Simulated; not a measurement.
# MgGeP2: results and run times by method

The system is a crystal of composition MgGeP2. A relaxation of cell and atoms at the r²SCAN+rVV10 level (8 atoms, 6×6×6 k mesh) needed 36 s, on 4 threads of an Arm Neoverse V2.

Starting cell: 8 atoms, space group I4_1/amd, edges of 6.370 Å, angles of 131.8°, 131.8° and 70.5°, 17.59 Å³ per atom. Relaxation of cell and atoms, computed with an electronic-structure code. Settings: plane waves to 500 eV with PAW; a 6×6×6 k mesh; no spin polarisation. r²SCAN+rVV10 took 36 s on 4 threads of an Arm Neoverse V2. Result: relaxed volume 17.73 Å³/atom, no gap.

Starting cell: 8 atoms, space group I4_1/amd, edges of 7.112 Å, angles of 135.2°, 135.2° and 65.3°, 22.02 Å³ per atom. Relaxation of cell and atoms, run with an electronic-structure code. Settings: plane waves to 420 eV with PAW; a 6×6×6 k mesh; no spin polarisation. PBEsol took 17 s on 4 threads of an Arm Neoverse V2. Result: relaxed volume 17.59 Å³/atom, no gap.

The r²SCAN+rVV10 run was launched with `dft run input.yaml --threads 4 --pin off --max-ram 4608MiB --backend cpu --events-out ev --progress --plain --runs-dir out`.

Each time is the wall time of a single run on a shared host, where other jobs can slow it. The program was a development build of December 2026, and later builds may differ in speed. The results hold for the settings shown, and need not be converged.
